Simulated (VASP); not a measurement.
# What PBE and PBE0 cost for BaIr2Bi2

The system is a crystal of composition BaIr2Bi2. A run at the PBE0 level (5 atoms, 2×2×2 k mesh) took 10 min in VASP, with 1 MPI rank on an AMD EPYC 7R13 (Zen 3).

Cell: 5 atoms, space group I4/mmm, edges of 4.691, 4.691 and 7.565 Å, angles of 71.9°, 71.9° and 90°, 29.92 Å³ per atom. Single points with forces and stress, computed with VASP 6.6.1. Settings: no spin polarisation.
- PBE (plane waves to 500 eV with PAW (Ba_sv, Bi_d, Ir); 8×8×8 mesh): 3.7 min with 1 MPI rank on an Intel Xeon Platinum 8259CL (Cascade Lake); no gap, pressure −8.9 GPa, largest force 2.241 eV/Å
- PBE0 (plane waves to 400 eV with PAW (Ba_sv, Bi_d, Ir); 2×2×2 mesh): 10 min with 1 MPI rank on an AMD EPYC 7R13 (Zen 3); no gap, pressure −12.6 GPa, largest force 3.246 eV/Å

No ratio is drawn from the two times, since the runs differ in hardware and settings. The forces show that the atoms are well away from equilibrium. The time of PBE0 includes a first step with PBE, which took 16 s.

Each step of the PBE0 run was launched with `mpirun -np 1 vasp_std > vasp.out`.

Each time is the wall time of a single run on a host shared with other jobs, which makes it rough. The 2×2×2 mesh is coarse, and a denser one would cost more. Results belong to these settings; their convergence is not shown here.
